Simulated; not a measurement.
What HF and r²SCAN cost for CH6InSi

CH6InSi has 9 atoms, and is taken here with a charge of −1 and with spin multiplicity 1. A run at the r²SCAN-D4/def2-SVPD level (124 basis functions) finished in 6.7 s, on 2 threads of an Intel Xeon at 2.5 GHz (Skylake/Cascade Lake). Every run below took under ten seconds.

Neighbour distances: In–C 2.54 Å, Si–C 1.85 Å, Si–H 1.49 to 1.50 Å, C–H 1.10 to 1.11 Å. No bond of normal length joins CH5InSi and H, which come within 2.29 Å. Single points, run with an electronic-structure code. Hardware for each run: 2 threads of an Intel Xeon at 2.5 GHz (Skylake/Cascade Lake).

Method     Basis                      Energy (hartree)  Wall time  Notes
r²SCAN-D4  def2-SVPD (124 functions)  −521.22126        6.7 s      no search from other starts; core potential
HF         STO-3G (47 functions)      −6009.08563       2.5 s

No cost ratio is given, since the runs differ in settings.

The r²SCAN-D4/def2-SVPD run was launched with:
    dft run input.yaml --threads 2 --pin off --max-ram 4350MiB --events-out events.jsonl --progress --plain --runs-dir runs

Times are wall-clock times, each measured once on a shared host, where other jobs can slow it. The program was a development build of December 2026, and later builds may differ in speed. Unless noted, its times include a search for a lower state from other starts. The results hold for the settings shown, and need not be converged.
